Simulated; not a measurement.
# C3H2P at 2 levels of theory: results, times and hardware

C3H2P (SMILES C=C1[C-]=P1) has 6 atoms, and is taken here with a charge of −1 and with spin multiplicity 1. A run at the r²SCAN-D4/def2-SVPD level (100 basis functions) took 3.9 s, on 1 thread of an Intel Xeon at 2.5 GHz (Skylake/Cascade Lake).

Neighbour distances: C–P 1.75 to 1.79 Å, C–C 1.33 to 1.43 Å, C–H 1.08 Å. Single points, computed with an electronic-structure code. Each one ran with 1 thread of an Intel Xeon at 2.5 GHz (Skylake/Cascade Lake).

| Method | Basis | Energy (hartree) | Wall time | Notes |
| --- | --- | --- | --- | --- |
| r²SCAN-D4 | def2-SVPD (100 functions) | −456.49215 | 3.9 s | no search from other starts |
| HF | STO-3G (26 functions) | −449.94771 | 0.35 s |  |

No ratio is drawn from the two times, since the runs differ in settings.

The r²SCAN-D4/def2-SVPD run was launched with `dft run input.yaml --threads 1 --pin off --max-ram 2610MiB --events-out events.jsonl --progress --plain --runs-dir runs`.

Times are wall-clock times, each measured once on a shared host, where other jobs can slow it. The times of the program are those of a development build of December 2026. Unless noted, its times include a search for a lower state from other starts. The results hold for the settings shown, and need not be converged.
